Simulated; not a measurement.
# CH2FSn at 3 levels of theory: results, times and hardware

CH2FSn has 5 atoms, and is taken here with a charge of +1 and with spin multiplicity 1. A run at the CCSD(T)/def2-TZVPP level (140 basis functions) finished in 13 s, on 2 threads of an Intel Xeon Platinum 8259CL (Cascade Lake).

Neighbour distances: Sn–F 2.30 Å, Sn–C 2.16 Å, C–F 1.46 Å, C–H 1.09 Å. Single points, computed with an electronic-structure code. Settings: core potential. Each run used 2 threads of an Intel Xeon Platinum 8259CL (Cascade Lake).
- PBE0 (def2-TZVPD, 151 functions; also forces): 2.8 s; energy −353.06787 hartree, HOMO–LUMO gap 4.33 eV
- CCSD(T) (def2-TZVPP, 140 functions; 6 frozen orbitals): 13 s; energy −352.32522 hartree, correlation energy −0.72792 hartree

No cost ratio is given, since the runs differ in settings.

Another geometry was used too. Neighbour distances: Sn–F 2.38 Å, Sn–C 2.27 Å, C–F 1.49 Å, C–H 1.11 Å. Single point, computed with an electronic-structure code. Settings: def2-SVP (64 functions); no search from other starts; core potential. r²SCAN-D4 took 0.99 s on 2 threads of an Intel Xeon Platinum 8259CL (Cascade Lake). Result: energy −353.03476 hartree, HOMO–LUMO gap 2.65 eV.

The CCSD(T)/def2-TZVPP run was launched with `dft run input.yaml --threads 2 --pin off --max-ram 4350MiB --events-out events.jsonl --progress --plain --runs-dir runs`.

Times are wall-clock times, each measured once on a shared host, where other jobs can slow it. The times of the program are those of a development build of December 2026. Unless noted, its times include a search for a lower state from other starts. The results hold for the settings shown, and need not be converged.
